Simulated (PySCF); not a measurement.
# The cost of calculations on C5H5NO

C5H5NO (SMILES N#CC1CC=CO1) has 12 atoms, and is taken here as neutral and with spin multiplicity 1. A TDDFT calculation at the PBE0/def2-SVPD level (183 basis functions) needed 32 s in PySCF, on 1 thread of an Intel Xeon Platinum 8488C (Sapphire Rapids). Every run below took under a minute.

Neighbour distances: C–O 1.36 to 1.43 Å, C–N 1.14 Å, C–C 1.32 to 1.55 Å, C–H 1.07 to 1.10 Å. TDDFT calculations with polarisability, computed with PySCF 2.14.0 (with in-house routines). Settings: density fitting. Hardware for each run: 1 thread of an Intel Xeon Platinum 8488C (Sapphire Rapids).

| Method | Basis | Lowest singlet excitation (eV) | HOMO–LUMO gap (eV) | Wall time | Notes |
| --- | --- | --- | --- | --- | --- |
| B97-D | 6-31G* (108 functions) | 4.81 | 4.68 | 25 s | 3 singlets and 2 triplets |
| PBE0 | def2-SVPD (183 functions) | 5.58 | 6.82 | 32 s | 6 singlets and 2 triplets; also fields on a grid |

No ratio is drawn from the two times, since the runs differ in settings.

Each time is the wall time of a single run on a shared host, where other jobs can slow it. Results belong to these settings; their convergence is not shown here.
